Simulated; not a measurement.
# Timings for C4H9ClMg: r²SCAN, CCSD(T) and more

C4H9ClMg (SMILES CCC[CH2][Mg][Cl]) has 15 atoms, and is taken here as neutral and with spin multiplicity 1. A run at the CCSD(T)/def2-SVP level (137 basis functions) finished in 50 s, on 2 threads of an Arm Neoverse V1. Every run below took under a minute.

Neighbour distances: Mg–Cl 2.23 Å, Mg–C 2.11 Å, C–C 1.53 to 1.54 Å, C–H 1.11 to 1.12 Å. Single points, run with an electronic-structure code. Each one ran with 2 threads of an Arm Neoverse V1.

| Method | Basis | Energy (hartree) | Correlation energy (hartree) | HOMO–LUMO gap (eV) | Dipole (D) | Wall time | Notes |
| --- | --- | --- | --- | --- | --- | --- | --- |
| PBE0 | def2-SVPD (200 functions) | −817.42897 | – | 6.02 | 2.91 | 9.9 s | also forces |
| MP2 | def2-TZVPP (324 functions) | −817.05469 | −1.09557 | – | – | 13 s | 10 frozen orbitals |
| CCSD(T) | def2-SVP (137 functions) | −816.40907 | −0.84394 | – | – | 50 s | 10 frozen orbitals |

No ratio to PBE0/def2-SVPD is drawn for MP2/def2-TZVPP or CCSD(T)/def2-SVP, since the runs differ in settings.

Another geometry was used too. Neighbour distances: Mg–Cl 2.18 Å, Mg–C 2.10 Å, C–C 1.52 to 1.53 Å, C–H 1.09 to 1.11 Å. Single point, computed with an electronic-structure code. Settings: def2-SVP (137 functions); no search from other starts. r²SCAN-D4 took 4.2 s on 2 threads of an Arm Neoverse V1. Result: energy −817.69501 hartree.

The CCSD(T)/def2-SVP run was launched with `dft run input.yaml --threads 2 --pin off --max-ram 4350MiB --events-out events.jsonl --progress --plain --runs-dir runs`.

Times are wall-clock times, each measured once on a host shared with other jobs, which makes it rough. The program was a development build of December 2026, and later builds may differ in speed. Unless noted, its times include a search for a lower state from other starts. The results hold for the settings shown, and need not be converged.
